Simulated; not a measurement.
# What PBE and PBE0 cost for SiHOCl3

SiHOCl3 has 6 atoms, and is taken here as neutral and with spin multiplicity 3, which need not be its ground state. A run at the PBE0-D4/def2-TZVP level (185 basis functions) needed 29 s, on 2 threads of an Arm Neoverse V2.

Neighbour distances: Si–Cl 2.03 to 2.05 Å, Si–O 1.64 Å, O–H 0.97 Å. Single points, run with an electronic-structure code. Settings: def2-TZVP (185 functions); unrestricted; no search from other starts. Each run used 2 threads of an Arm Neoverse V2.

| Method | Energy (hartree) | Wall time | Notes |
| --- | --- | --- | --- |
| PBE-D4 | −1745.19674 | 11 s | started from an earlier run |
| r²SCAN-D4 | −1745.81581 | 37 s | started from an earlier run |
| PBE0-D4 | −1745.30741 | 29 s |  |

No ratio to PBE-D4 is drawn for r²SCAN-D4 or PBE0-D4, because of different settings or a start from an earlier run.

The PBE0-D4 run was launched with `dft run in.yaml --threads 2 --pin off --events-out ev --progress --plain --max-ram 4352MiB`.

Each time is the wall time of a single run on a host shared with other jobs, which makes it rough. The program was a development build of December 2026, and later builds may differ in speed. Results belong to these settings; their convergence is not shown here.
